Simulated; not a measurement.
# C6H6N2O at 4 levels of theory: results, times and hardware

C6H6N2O (SMILES Cc1cnc(C=O)cn1) has 15 atoms, and is taken here as neutral and with spin multiplicity 1. A run at the CCSD(T)/def2-SVP level (156 basis functions) needed 2.2 min, on 2 threads of an Arm Neoverse V2. Every run below took under five minutes.

Neighbour distances: C–O 1.21 Å, C–N 1.33 to 1.34 Å, C–C 1.40 to 1.50 Å, C–H 1.09 to 1.12 Å. Single points, run with an electronic-structure code. Hardware for each run: 2 threads of an Arm Neoverse V2.

| Method | Basis | Energy (hartree) | Correlation energy (hartree) | HOMO–LUMO gap (eV) | Dipole (D) | Wall time | Notes |
| --- | --- | --- | --- | --- | --- | --- | --- |
| PBE0 | def2-SVPD (231 functions) | −416.20323 | – | 4.98 | 3.83 | 15 s | also forces |
| MP2 | def2-TZVPP (363 functions) | −416.16758 | −1.56493 | – | – | 32 s | 9 frozen orbitals |
| CCSD(T) | def2-SVP (156 functions) | −415.50897 | −1.37510 | – | – | 2.2 min | 9 frozen orbitals |

No ratio to PBE0/def2-SVPD is drawn for MP2/def2-TZVPP or CCSD(T)/def2-SVP, since the runs differ in settings.

Another geometry was used too. Neighbour distances: C–O 1.20 Å, C–N 1.31 to 1.34 Å, C–C 1.40 to 1.49 Å, C–H 1.08 to 1.11 Å. Single point, computed with an electronic-structure code. Settings: def2-SVP (156 functions); no search from other starts. r²SCAN-D4 took 4.5 s on 2 threads of an Arm Neoverse V2. Result: energy −416.42172 hartree, HOMO–LUMO gap 2.89 eV.

The CCSD(T)/def2-SVP run was launched with `dft run input.yaml --threads 2 --pin off --max-ram 5220MiB --events-out events.jsonl --progress --plain --runs-dir runs`.

Each time is the wall time of a single run on a shared host, where other jobs can slow it. The program was a development build of December 2026, and later builds may differ in speed. Unless noted, its times include a search for a lower state from other starts. Results belong to these settings; their convergence is not shown here.
